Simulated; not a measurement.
# MgNb2O5: results and run times by method

The system is a crystal of composition MgNb2O5. A run at the r²SCAN level (16 atoms, 8×4×6 k mesh) needed 2.1 min, on 1 thread of an Intel Xeon Platinum 8259CL (Cascade Lake).

Cell: 16 atoms, space group Pmmn, edges of 3.586, 12.160 and 4.901 Å, angles of 90°, 13.36 Å³ per atom. Single points with forces and stress, computed with an electronic-structure code. Settings: an 8×4×6 k mesh; no spin polarisation. Each one ran with 1 thread of an Intel Xeon Platinum 8259CL (Cascade Lake).

| Method | Basis | Gap (eV) | Pressure (GPa) | Largest force (eV/Å) | Wall time | Notes |
| --- | --- | --- | --- | --- | --- | --- |
| PBE | PAW, 420 eV | none | 0.0 | 0.005 | 4.6 min | also bands on a path, DOS, populations and fields on a grid |
| r²SCAN | PAW, 500 eV | none | −3.5 | 0.234 | 2.1 min |  |

No cost ratio is given, since the runs differ in settings.

The r²SCAN run was launched with `dft run input.yaml --threads 1 --pin off --max-ram 2560MiB --backend cpu --events-out ev --progress --plain --runs-dir out`.

Times are wall-clock times, each measured once on a host shared with other jobs, which makes it rough. The program was a development build of December 2026, and later builds may differ in speed. The results hold for the settings shown, and need not be converged.
